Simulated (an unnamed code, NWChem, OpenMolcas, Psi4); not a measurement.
What PBE and CCSD(T) cost for CBr2F2

CBr2F2 (SMILES FC(F)(Br)Br) has 5 atoms, and is taken here as neutral and with spin multiplicity 1. A run at the CCSD(T)/cc-pVDZ level (96 basis functions) finished in 31 s in the unnamed code, on 1 thread of an AMD EPYC 9R14 (Zen 4).

Neighbour distances: C–Br 1.93 Å, C–F 1.32 Å. Single points, run with the unnamed code. Settings: cc-pVDZ (96 functions). Hardware for each run: 1 thread of an AMD EPYC 9R14 (Zen 4).

Method    Energy (hartree)  Correlation energy (hartree)  HOMO–LUMO gap (eV)  Wall time  Notes
BLYP      −5386.06035       –                             4.58                6.6 s
PBE       −5385.04234       –                             4.65                6.6 s
r²SCAN    −5385.91347       –                             5.09                14 s
HF        −5381.49467       –                             13.90               3.9 s
HSE06     −5385.21661       –                             6.16                7.8 s
PBE0      −5385.21655       –                             6.95                8.4 s
ωB97M-V   −5385.70075       –                             11.37               50 s
PBE-QIDH  −5384.40238       –                             –                   11 s       21 frozen orbitals
MP2       −5382.26109       −0.76642                      –                   4.8 s      21 frozen orbitals
RPA@PBE   −5382.57647       −1.13551                      –                   10 s       21 frozen orbitals
CCSD(T)   −5382.29973       −0.80506                      –                   31 s       21 frozen orbitals

At the same numerical settings on the same kind of machine, PBE-QIDH took about 1.7 times as long as PBE, MP2 about 0.73 times and RPA@PBE about 1.5 times. A ratio under one can come from fewer iterations or a quieter host. No ratio to PBE is drawn for CCSD(T), since the runs differ in settings. MP2 gives 95 % of the correlation energy of CCSD(T).

The geometry is the same as above. Single points, computed with Psi4 1.11. Settings: cc-pVDZ (96 functions).

Method   Energy (hartree)  Correlation energy (hartree)  HOMO–LUMO gap (eV)  Dipole (D)  Hardware                                               Notes
BLYP     −5386.06035       –                             4.58                0.18        1 thread, Intel Xeon Platinum 8488C (Sapphire Rapids)
r²SCAN   −5385.91382       –                             5.09                0.21        1 thread, Intel Xeon Platinum 8488C (Sapphire Rapids)  also forces
ωB97M-V  −5385.70075       –                             11.37               0.37        1 thread, Intel Xeon 6975P-C (Granite Rapids)
B2PLYP   −5384.99923       –                             –                   –           1 thread, Intel Xeon 6975P-C (Granite Rapids)          21 frozen orbitals; density fitting for correlation
MP2      −5382.26109       −0.76642                      –                   –           1 thread, Intel Xeon Platinum 8488C (Sapphire Rapids)  21 frozen orbitals
MP3      −5382.27163       −0.77696                      –                   –           1 thread, AMD EPYC 7R43 (Zen 3)                        21 frozen orbitals
CCSD(T)  −5382.29973       −0.80506                      –                   –           1 thread, Intel Xeon Platinum 8488C (Sapphire Rapids)  21 frozen orbitals

No ratio to BLYP is drawn for the higher levels, since the runs differ in hardware or settings. MP2 gives 95 % of the correlation energy of CCSD(T).

The geometry is the same as above. Single points, computed with NWChem 7.3.0. Settings: cc-pVDZ (96 functions).

Method   Energy (hartree)  Correlation energy (hartree)  HOMO–LUMO gap (eV)  Dipole (D)  Hardware                                               Notes
revPBE   −5385.52291       –                             4.68                0.12        1 thread, Intel Xeon Platinum 8488C (Sapphire Rapids)  also forces
r²SCAN   −5385.91346       –                             5.09                0.21        1 thread, Intel Xeon Platinum 8488C (Sapphire Rapids)  also forces
HF       −5381.49467       –                             13.90               0.70        1 thread, AMD EPYC 9R45 (Zen 5)                        also forces
PBE0     −5385.21655       –                             6.95                0.34        1 thread, Intel Xeon Platinum 8488C (Sapphire Rapids)  also forces
B2PLYP   −5384.99919       –                             –                   –           1 thread, Intel Xeon Platinum 8488C (Sapphire Rapids)  21 frozen orbitals
MP2      −5382.26109       −0.76642                      –                   –           1 thread, Intel Xeon Platinum 8488C (Sapphire Rapids)  21 frozen orbitals; also forces
CCSD(T)  −5382.29973       −0.80506                      –                   –           1 thread, Intel Xeon Platinum 8559C (Emerald Rapids)   21 frozen orbitals

MP2 gives 95 % of the correlation energy of CCSD(T).

The geometry is the same as above. Single points, run with OpenMolcas 26.06. Settings: cc-pVDZ (96 functions). Hardware for each run: 1 thread of an Arm Neoverse V2.

Method   Energy (hartree)  Correlation energy (hartree)  HOMO–LUMO gap (eV)  Dipole (D)  Notes
PBE      −5385.04234       –                             4.65                0.14        also forces
r²SCAN   −5385.91360       –                             5.09                0.21        also forces
HF       −5381.49467       –                             13.90               0.70        also forces
B3LYP    −5386.08880       –                             6.42                0.34        also forces
B2PLYP   −5384.99919       –                             –                   –           21 frozen orbitals
MP2      −5382.26109       −0.76642                      –                   –           21 frozen orbitals
CCSD(T)  −5382.29973       −0.80506                      –                   –           21 frozen orbitals; Cholesky decomposition

The CCSD(T) (unnamed code) run was launched with:
    dft run molecule.yaml --threads 1 --pin off --max-ram 3480MiB --events-out events.jsonl --progress --plain --runs-dir runs

Each time is the wall time of a single run on a host shared with other jobs, which makes it rough. The times of the unnamed code are those of a development build of December 2026. Unless noted, its times include a search for a lower state from other starts. Results belong to these settings; their convergence is not shown here.
